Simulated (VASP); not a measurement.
# Po2S3 at 2 levels of theory: results, times and hardware

The system is a crystal of composition Po2S3. A run at the r²SCAN level (5 atoms, 8×8×4 k mesh) needed 17 min in VASP, with 1 MPI rank on an Intel Xeon Platinum 8375C (Ice Lake).

Cell: 5 atoms, space group P-3m1, edges of 4.313, 4.313 and 8.591 Å, angles of 90°, 90° and 120°, 27.68 Å³ per atom. Single point with forces, stress and fields on a grid, computed with VASP 6.6.1. Settings: plane waves to 550 eV with PAW (Po_d, S); an 8×8×4 k mesh; no spin polarisation. r²SCAN took 17 min with 1 MPI rank on an Intel Xeon Platinum 8375C (Ice Lake). Result: no gap, pressure −0.1 GPa, largest force 0.010 eV/Å.

The time of r²SCAN includes a first step with PBE, which took 4.2 min.

Another cell: 5 atoms, space group P-3m1, edges of 4.325, 4.325 and 8.798 Å, angles of 90°, 90° and 120°, 28.51 Å³ per atom. Single point with forces, stress and fields on a grid, computed with VASP 6.6.1. Settings: plane waves to 500 eV with PAW (Po_d, S); a 6×6×4 k mesh; no spin polarisation. PBE took 78 s with 1 MPI rank on an Intel Xeon Platinum 8559C (Emerald Rapids). Result: no gap, pressure 0.0 GPa, largest force 0.032 eV/Å.

Each step of the r²SCAN run was launched with `mpirun -np 1 vasp_std > vasp.out`.

Times are wall-clock times, each measured once on a host shared with other jobs, which makes it rough. The results hold for the settings shown, and need not be converged.
